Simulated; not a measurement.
# How long does HSE06 take for GaAl14O24?

The system is a supercell of composition GaAl14O24 with a charge of −3 per cell. A run at the HSE06 level (39 atoms, 1×1×1 shifted k mesh) took 11 s, on 8 threads of an Intel Xeon Platinum 8488C (Sapphire Rapids). Every run below took under a minute.

Cell: 39 atoms, edges of 5.181, 10.361 and 10.361 Å, angles of 55.3°, 8.98 Å³ per atom. Single points with forces, run with an electronic-structure code. Settings: no spin polarisation. Each one ran with 8 threads of an Intel Xeon Platinum 8488C (Sapphire Rapids).
- LDA (plane waves to 420 eV with PAW (an earlier set); 1×1×1 shifted mesh): 1.2 s; gap 5.68 eV, largest force 0.429 eV/Å
- PBE (plane waves to 420 eV with PAW (an earlier set); 2×2×2 shifted mesh): 2.7 s; gap 5.77 eV, largest force 0.016 eV/Å
- r²SCAN (plane waves to 500 eV with PAW (an earlier set); 1×1×1 shifted mesh): 2.4 s; gap 6.60 eV, largest force 0.320 eV/Å
- HSE06 (plane waves to 420 eV with PAW (an earlier set); 1×1×1 shifted mesh): 11 s; gap 7.76 eV, largest force 0.416 eV/Å

With matching settings and hardware, HSE06 took about 9.1 times as long as LDA. No ratio to LDA is drawn for r²SCAN, since the runs differ in settings. The gap is 2.08 eV wider with HSE06 than with LDA.

The HSE06 run was launched with `dft run input.yaml --threads 8 --pin off --max-ram 18841MiB --backend cpu --events-out ev --progress --plain --runs-dir out`.

Times are wall-clock times, each measured once on a shared host, where other jobs can slow it. The program was a development build of December 2026, and later builds may differ in speed. Gaps lie between the cell's highest filled and lowest empty level on the k mesh. The 1×1×1 and 2×2×2 meshes are coarse, and a denser one would cost more. Results belong to these settings; their convergence is not shown here.
